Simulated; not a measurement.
# The cost of calculations on CH4CaSn

CH4CaSn (SMILES [CH3][Ca][SnH]) has 7 atoms, and is taken here as neutral and with spin multiplicity 3, which need not be its ground state. A run at the r²SCAN-D4/def2-SVP level (84 basis functions) finished in 6.3 s, on 1 thread of an Arm Neoverse V1. Every run below took under ten seconds.

Neighbour distances: Ca–Sn 2.83 Å, Ca–C 2.36 Å, Sn–H 1.88 Å, C–H 1.09 Å. Single points, computed with an electronic-structure code. Settings: unrestricted. Each one ran with 1 thread of an Arm Neoverse V1.
- r²SCAN-D4 (def2-SVP, 84 functions; no search from other starts; core potential): 6.3 s; energy −932.24921 hartree
- HF (STO-3G, 49 functions): 3.3 s; energy −6672.87509 hartree

No cost ratio is given, since the runs differ in settings.

The r²SCAN-D4/def2-SVP run was launched with `dft run input.yaml --threads 1 --pin off --max-ram 2610MiB --events-out events.jsonl --progress --plain --runs-dir runs`.

Times are wall-clock times, each measured once on a host shared with other jobs, which makes it rough. The times of the program are those of a development build of December 2026. Unless noted, its times include a search for a lower state from other starts. Results belong to these settings; their convergence is not shown here.
